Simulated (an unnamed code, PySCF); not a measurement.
# How long does PBE0 take for C3H12Si2?

C3H12Si2 (SMILES C[SiH2]CC[SiH3]) has 17 atoms, and is taken here as neutral and with spin multiplicity 1. An NMR calculation at the PBE0/pcSseg-1 level (159 basis functions) needed 15 s in PySCF, on 1 thread of an AMD EPYC 7R43 (Zen 3).

Neighbour distances: Si–C 1.90 Å, C–C 1.53 Å, Si–H 1.46 to 1.47 Å, C–H 1.09 Å. NMR calculations, run with PySCF 2.14.0 (with in-house routines). Settings: density fitting. Each run used 1 thread of an AMD EPYC 7R43 (Zen 3).
- OPBE (def2-SVPD, 204 functions; continuum solvent, water): 16 s; mean C shielding 190.5 ppm, mean H shielding 29.75 ppm, HOMO–LUMO gap 6.34 eV
- PBE0 (pcSseg-1, 159 functions; also field gradients): 15 s; mean C shielding 183.0 ppm, mean H shielding 29.80 ppm, HOMO–LUMO gap 8.47 eV

No cost ratio is given, since the runs differ in settings.

Neighbour distances: Si–C 1.90 Å, C–C 1.53 Å, Si–H 1.46 to 1.47 Å, C–H 1.09 Å. Single point, run with the unnamed code. Settings: def2-SVP (138 functions); no search from other starts. r²SCAN-D4 result: energy −700.12244 hartree.

The r²SCAN-D4/def2-SVP run was launched with `dft run input.yaml --threads 2 --pin off --max-ram 4350MiB --events-out events.jsonl --progress --plain --runs-dir runs`.

Times are wall-clock times, each measured once on a shared host, where other jobs can slow it. The unnamed code was a development build of December 2026. Results belong to these settings; their convergence is not shown here.
